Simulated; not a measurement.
Timings for C2H4BGa: LDA, CCSD(T) and more

C2H4BGa has 8 atoms, and is taken here as neutral and with spin multiplicity 1. A run at the CCSD(T)/def2-TZVPP level (197 basis functions) finished in 91 s, on 2 threads of an Arm Neoverse V2.

Neighbour distances include: Ga–C 2.23 Å, Ga–B 2.43 Å, C–C 1.32 Å, B–C 1.43 Å. Single points, computed with an electronic-structure code. Hardware for each run: 2 threads of an Arm Neoverse V2.

Method      Basis                       Energy (hartree)  Correlation energy (hartree)  HOMO–LUMO gap (eV)  Dipole (D)  Wall time  Notes
LDA         def2-TZVPP (197 functions)  −2024.25573       –                             3.04                –           1.4 s
BLYP-D4     def2-TZVPP (197 functions)  −2028.34939       –                             3.01                –           2.6 s
B97M-V      def2-TZVPP (197 functions)  −2027.94868       –                             3.32                –           12 s
r²SCAN-D4   def2-TZVPP (197 functions)  −2028.22576       –                             3.41                1.79        6.5 s      also forces
HSE06-D4    def2-TZVPP (197 functions)  −2027.91259       –                             3.99                –           3.9 s
PBE0-D4     def2-TZVPP (197 functions)  −2027.91981       –                             4.75                –           3.3 s
r²SCANh-D4  def2-TZVPP (197 functions)  −2028.20963       –                             4.03                –           6.5 s
PBE-QIDH    def2-TZVPP (197 functions)  −2027.54974       –                             –                   –           7.0 s      12 frozen orbitals
MP2         def2-QZVPP (380 functions)  −2026.92662       −0.91329                      –                   –           29 s       12 frozen orbitals
RPA@PBE     def2-TZVPP (197 functions)  −2026.96252       −1.04817                      –                   –           7.0 s      12 frozen orbitals
CCSD(T)     def2-TZVPP (197 functions)  −2026.66435       −0.69528                      –                   –           91 s       12 frozen orbitals

With matching settings and hardware, PBE-QIDH/def2-TZVPP took about 4.8 times as long as LDA/def2-TZVPP, RPA@PBE/def2-TZVPP about 4.8 times and CCSD(T)/def2-TZVPP about 63 times. No ratio to LDA/def2-TZVPP is drawn for r²SCAN-D4/def2-TZVPP or MP2/def2-QZVPP, since the runs differ in settings.

The CCSD(T)/def2-TZVPP run was launched with:
    dft run in.yaml --threads 2 --pin off --events-out ev --progress --plain --max-ram 4352MiB

Times are wall-clock times, each measured once on a host shared with other jobs, which makes it rough. The program was a development build of December 2026, and later builds may differ in speed. Unless noted, its times include a search for a lower state from other starts. The results hold for the settings shown, and need not be converged.
